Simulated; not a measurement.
# Li8S4: results and run times by method

Li8S4 has 12 atoms, and is taken here with a charge of −1 and with spin multiplicity 2. A run at the RPA@PBE/def2-TZVPD level (320 basis functions) needed 30 s, on 4 threads of an Arm Neoverse V1, building on an earlier run.

Neighbour distances: Li–S 2.20 to 2.62 Å, Li–Li 2.50 to 3.19 Å. Single points, run with an electronic-structure code. Settings: unrestricted; no search from other starts. Each run used 4 threads of an Arm Neoverse V1.

| Method | Basis | Energy (hartree) | Correlation energy (hartree) | Wall time | Notes |
| --- | --- | --- | --- | --- | --- |
| PBE-D4 | def2-TZVPD (320 functions) | −1652.73643 | – | 19 s | started from an earlier run; also forces |
| r²SCAN-D4 | def2-TZVPD (320 functions) | −1653.46029 | – | 33 s | started from an earlier run |
| HF | STO-3G (76 functions) | −1632.24893 | – | 0.75 s |  |
| LC-ωPBE | def2-TZVPD (320 functions) | −1653.02139 | – | 19 s | started from an earlier run |
| PBE0-D4 | def2-TZVPD (320 functions) | −1652.90162 | – | 32 s | started from an earlier run |
| r²SCANh-D4 | def2-TZVPD (320 functions) | −1653.45240 | – | 43 s | started from an earlier run |
| PBE-QIDH | def2-TZVPD (320 functions) | −1652.57686 | – | 32 s | 20 frozen orbitals; started from an earlier run |
| MP2 | def2-TZVPD (320 functions) | −1651.41891 | −1.04764 | 22 s | 20 frozen orbitals; started from an earlier run |
| RPA@PBE | def2-TZVPD (320 functions) | −1652.15718 | −1.85745 | 30 s | 20 frozen orbitals; started from an earlier run |

No ratio to PBE-D4/def2-TZVPD is drawn for the higher levels, since the runs differ in settings.

The RPA@PBE/def2-TZVPD run was launched with `dft run in.yaml --threads 4 --pin off --events-out ev --progress --plain --max-ram 4787MiB`.

Each time is the wall time of a single run on a host shared with other jobs, which makes it rough. The program was a development build of December 2026, and later builds may differ in speed. Results belong to these settings; their convergence is not shown here.
